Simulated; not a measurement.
# Timings for C3H8OSSi: r²SCAN and PBE0

C3H8OSSi (SMILES [SiH3]C1COC1S) has 14 atoms, and is taken here as neutral and with spin multiplicity 3, which need not be its ground state. A run at the PBE0/def2-SVPD level (198 basis functions) finished in 14 s, on 2 threads of an Intel Xeon 6975P-C (Granite Rapids).

Neighbour distances include: C–S 1.83 Å, Si–C 1.89 Å, C–O 1.42 to 1.44 Å, C–C 1.55 Å. Single point, computed with an electronic-structure code. Settings: def2-SVPD (198 functions); unrestricted. PBE0 took 14 s on 2 threads of an Intel Xeon 6975P-C (Granite Rapids). Result: energy −880.97817 hartree.

Another geometry was used too. Neighbour distances include: C–S 1.84 Å, Si–C 1.90 Å, C–O 1.40 to 1.43 Å, C–C 1.53 Å. Single point, computed with an electronic-structure code. Settings: def2-SVP (132 functions); unrestricted; no search from other starts. r²SCAN-D4 took 3.6 s on 2 threads of an Intel Xeon 6975P-C (Granite Rapids). Result: energy −881.26540 hartree.

The PBE0/def2-SVPD run was launched with `dft run input.yaml --threads 2 --pin off --max-ram 5220MiB --events-out events.jsonl --progress --plain --runs-dir runs`.

Times are wall-clock times, each measured once on a shared host, where other jobs can slow it. The program was a development build of December 2026, and later builds may differ in speed. Unless noted, its times include a search for a lower state from other starts. The results hold for the settings shown, and need not be converged.
